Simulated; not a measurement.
Timings for CHF2LiO2: PBE0, MP2 and more

CHF2LiO2 has 7 atoms, and is taken here as neutral and with spin multiplicity 1. A run at the MP2/def2-TZVPP level (188 basis functions) finished in 5.7 s, on 1 thread of an AMD EPYC (Zen 3). Every run below took under a minute.

Neighbour distances: C–O 1.16 to 1.18 Å, Li–F 1.77 to 1.78 Å, Li–O 2.02 Å, Li–H 1.70 Å. Single points, run with an electronic-structure code. Hardware for each run: 1 thread of an AMD EPYC (Zen 3).

Method   Basis                       Energy (hartree)  Correlation energy (hartree)  HOMO–LUMO gap (eV)  Dipole (D)  Wall time  Notes
PBE0     def2-TZVPD (223 functions)  −396.26789        –                             9.11                4.27        11 s       also forces
MP2      def2-TZVPP (188 functions)  −395.99647        −1.18947                      –                   –           5.7 s      5 frozen orbitals
CCSD(T)  def2-SVP (84 functions)     −395.24824        −0.92596                      –                   –           11 s       5 frozen orbitals

No ratio to PBE0/def2-TZVPD is drawn for MP2/def2-TZVPP or CCSD(T)/def2-SVP, since the runs differ in settings.

The MP2/def2-TZVPP run was launched with:
    dft run input.yaml --threads 1 --pin off --max-ram 2610MiB --events-out events.jsonl --progress --plain --runs-dir runs

Each time is the wall time of a single run on a shared host, where other jobs can slow it. The times of the program are those of a development build of December 2026. Unless noted, its times include a search for a lower state from other starts. Results belong to these settings; their convergence is not shown here.
